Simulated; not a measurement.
# How long does CCSD(T) take for SiS2?

SiS2 has 3 atoms, and is taken here as neutral and with spin multiplicity 1. A run at the CCSD(T)/def2-TZVPP level (126 basis functions) finished in 1.6 s, on 4 threads of an Arm Neoverse V1, building on an earlier run. Every run below took under ten seconds.

Neighbour distances: Si–S 1.93 Å. Single points, run with an electronic-structure code. Settings: no search from other starts. Hardware for each run: 4 threads of an Arm Neoverse V1.

| Method | Basis | Energy (hartree) | Correlation energy (hartree) | HOMO–LUMO gap (eV) | Wall time | Notes |
| --- | --- | --- | --- | --- | --- | --- |
| LDA | def2-TZVP (111 functions) | −1082.07769 | – | 3.73 | 0.35 s | started from an earlier run |
| PBE-D4 | def2-TZVP (111 functions) | −1085.48019 | – | 3.82 | 0.70 s | started from an earlier run; also forces |
| r²SCAN-D4 | def2-TZVP (111 functions) | −1085.88100 | – | 4.32 | 1.6 s | started from an earlier run |
| HF | 6-31G (39 functions) | −1083.86094 | – | 11.09 | 0.15 s |  |
| B3LYP-D4 | def2-TZVP (111 functions) | −1086.01357 | – | 5.32 | 0.70 s | started from an earlier run |
| r²SCANh-D4 | def2-TZVP (111 functions) | −1085.87325 | – | 5.04 | 1.6 s | started from an earlier run |
| ωB97X-V | def2-TZVP (111 functions) | −1085.77818 | – | 10.17 | 1.7 s | started from an earlier run |
| PBE-QIDH | def2-TZVP (111 functions) | −1085.29411 | – | – | 1.4 s | 15 frozen orbitals; started from an earlier run |
| MP2 | def2-TZVP (111 functions) | −1084.50047 | −0.42811 | – | 0.50 s | 15 frozen orbitals; started from an earlier run |
| RPA@PBE | def2-TZVP (111 functions) | −1084.74676 | −0.71652 | – | 1.0 s | 15 frozen orbitals; started from an earlier run |
| CCSD(T) | def2-TZVPP (126 functions) | −1084.56344 | −0.49093 | – | 1.6 s | 15 frozen orbitals; started from an earlier run |

No ratio to PBE-D4/def2-TZVP is drawn for the higher levels, since the runs differ in settings.

The CCSD(T)/def2-TZVPP run was launched with `dft run in.yaml --threads 4 --pin off --events-out ev --progress --plain --max-ram 3916MiB`.

Times are wall-clock times, each measured once on a shared host, where other jobs can slow it. The program was a development build of December 2026, and later builds may differ in speed. The results hold for the settings shown, and need not be converged.
